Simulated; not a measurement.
C16H8 at 3 levels of theory: results, times and hardware

C16H8 has 24 atoms, and is taken here with a charge of +1 and with spin multiplicity 2. A run at the PBE0-D4/def2-SVP level (264 basis functions) finished in 39 s, on 6 threads of an Intel Xeon at 2.5 GHz, building on an earlier run. Every run below took under five minutes.

Neighbour distances: C–C 1.34 to 1.50 Å, C–H 1.09 Å. Single points, computed with an electronic-structure code. Settings: def2-SVP (264 functions); unrestricted; no search from other starts; started from an earlier run. Each run used 6 threads of an Intel Xeon at 2.5 GHz.

Method   Energy (hartree)  Wall time
PBE-D4   −612.92769        15 s
PBE0-D4  −612.95941        39 s

No cost ratio is given, because of a start from an earlier run.

Neighbour distances at the start: C–C 1.33 to 1.54 Å, C–H 1.09 to 1.10 Å. Geometry optimisation, run with an electronic-structure code. Settings: def2-SVP (264 functions); unrestricted; no search from other starts. r²SCAN-D4 took 2.0 min on 6 threads of an Intel Xeon at 2.5 GHz. Result: energy −613.30160 hartree.

The PBE0-D4 run was launched with:
    dft run in.yaml --threads 6 --pin off --events-out ev --progress --plain --max-ram 7833MiB

Times are wall-clock times, each measured once on a shared host, where other jobs can slow it. The program was a development build of December 2026, and later builds may differ in speed. The results hold for the settings shown, and need not be converged.
